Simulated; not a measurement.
# SiNH3OBr at 3 levels of theory: results, times and hardware

SiNH3OBr (SMILES [NH3+][Si-]([O])Br) has 7 atoms, and is taken here as neutral and with spin multiplicity 2. A run at the CCSD(T)/def2-SVP level (93 basis functions) needed 20 s, on 2 threads of an Arm Neoverse V2.

Neighbour distances: Si–Br 2.32 Å, Si–O 1.55 Å, Si–N 2.06 Å, N–H 1.02 to 1.03 Å. Single points, run with an electronic-structure code. Settings: unrestricted. Each one ran with 2 threads of an Arm Neoverse V2.

| Method | Basis | Energy (hartree) | Correlation energy (hartree) | Wall time | Notes |
| --- | --- | --- | --- | --- | --- |
| MP2 | def2-TZVPP (194 functions) | −2993.36814 | −0.84115 | 9.0 s | 16 frozen orbitals |
| CCSD(T) | def2-SVP (93 functions) | −2992.65248 | −0.71962 | 20 s | 16 frozen orbitals |

No cost ratio is given, since the runs differ in settings.

Another geometry was used too. Neighbour distances: Si–Br 2.28 Å, Si–O 1.51 Å, Si–N 2.17 Å, N–H 1.01 to 1.02 Å. Single point, run with an electronic-structure code. Settings: def2-SVP (93 functions); unrestricted; no search from other starts. r²SCAN-D4 took 2.5 s on 2 threads of an Arm Neoverse V2. Result: energy −2994.86660 hartree.

The CCSD(T)/def2-SVP run was launched with `dft run input.yaml --threads 2 --pin off --max-ram 4350MiB --events-out events.jsonl --progress --plain --runs-dir runs`.

Each time is the wall time of a single run on a shared host, where other jobs can slow it. The program was a development build of December 2026, and later builds may differ in speed. Unless noted, its times include a search for a lower state from other starts. Results belong to these settings; their convergence is not shown here.
